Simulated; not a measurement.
# CH4AlBNa: results and run times by method

CH4AlBNa has 8 atoms, and is taken here as neutral and with spin multiplicity 2. A run at the r²SCAN-D4/def2-SVP level (81 basis functions) finished in 10 s, on 1 thread of an Arm Neoverse V1.

Neighbour distances include: Na–Al 2.81 Å, Al–C 2.06 Å, Al–B 2.40 Å, Na–B 2.35 Å. Single points, computed with an electronic-structure code. Settings: unrestricted. Each run used 1 thread of an Arm Neoverse V1.
- r²SCAN-D4 (def2-SVP, 81 functions; no search from other starts): 10 s; energy −469.66297 hartree
- HF (STO-3G, 32 functions): 0.63 s; energy −462.79448 hartree

No cost ratio is given, since the runs differ in settings.

The r²SCAN-D4/def2-SVP run was launched with `dft run input.yaml --threads 1 --pin off --max-ram 2610MiB --events-out events.jsonl --progress --plain --runs-dir runs`.

Each time is the wall time of a single run on a host shared with other jobs, which makes it rough. The times of the program are those of a development build of December 2026. Unless noted, its times include a search for a lower state from other starts. The results hold for the settings shown, and need not be converged.
